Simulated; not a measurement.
# What PBE and CCSD(T) cost for LiSi2H5O

LiSi2H5O has 9 atoms, and is taken here as neutral and with spin multiplicity 1. A run at the CCSD(T)/def2-TZVPP level (204 basis functions) finished in 71 s, on 2 threads of an Arm Neoverse V1.

Neighbour distances: Si–Si 2.35 Å, Si–O 1.60 Å, Li–O 1.62 Å, Si–H 1.49 to 1.50 Å. Single points, computed with an electronic-structure code. Settings: def2-TZVPP (204 functions). Each one ran with 2 threads of an Arm Neoverse V1.

| Method | Energy (hartree) | Correlation energy (hartree) | HOMO–LUMO gap (eV) | Wall time | Notes |
| --- | --- | --- | --- | --- | --- |
| PBE-D4 | −664.45993 | – | – | 2.9 s |  |
| r²SCAN-D4 | −664.77330 | – | – | 6.0 s |  |
| B3LYP-D4 | −664.93756 | – | – | 3.7 s |  |
| PBE0-D4 | −664.52370 | – | 5.10 | 3.9 s |  |
| ωB97M-V | −664.78242 | – | – | 12 s |  |
| CCSD(T) | −663.82736 | −0.60002 | – | 71 s | 11 frozen orbitals |

At the same numerical settings on the same kind of machine, r²SCAN-D4 took about 2.1 times as long as PBE-D4, ωB97M-V about 4.2 times and CCSD(T) about 24 times.

The CCSD(T) run was launched with `dft run in.yaml --threads 2 --pin off --events-out ev --progress --plain --max-ram 4352MiB`.

Times are wall-clock times, each measured once on a host shared with other jobs, which makes it rough. The times of the program are those of a development build of December 2026. Unless noted, its times include a search for a lower state from other starts. The results hold for the settings shown, and need not be converged.
